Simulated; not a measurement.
# GeI3Cl at 2 levels of theory: results, times and hardware

GeI3Cl (SMILES [Cl][Ge]([I])([I])[I]) has 5 atoms, and is taken here as neutral and with spin multiplicity 3, which need not be its ground state. A run at the PBE0/def2-SVPD level (170 basis functions) needed 2.4 min, on 2 threads of an Arm Neoverse V2. Every run below took under five minutes.

Neighbour distances: Ge–I 2.50 Å, Ge–Cl 2.15 Å. Single point, computed with an electronic-structure code. Settings: def2-SVPD (170 functions); unrestricted; core potential. PBE0 took 2.4 min on 2 threads of an Arm Neoverse V2. Result: energy −3429.59072 hartree.

Another geometry was used too. Neighbour distances: Ge–I 2.55 Å, Ge–Cl 2.12 Å. Single point, run with an electronic-structure code. Settings: def2-SVP (128 functions); unrestricted; no search from other starts; core potential. r²SCAN-D4 took 9.6 s on 2 threads of an Arm Neoverse V2. Result: energy −3430.28483 hartree.

The PBE0/def2-SVPD run was launched with `dft run input.yaml --threads 2 --pin off --max-ram 6090MiB --events-out events.jsonl --progress --plain --runs-dir runs`.

Times are wall-clock times, each measured once on a host shared with other jobs, which makes it rough. The times of the program are those of a development build of December 2026. Unless noted, its times include a search for a lower state from other starts. Results belong to these settings; their convergence is not shown here.
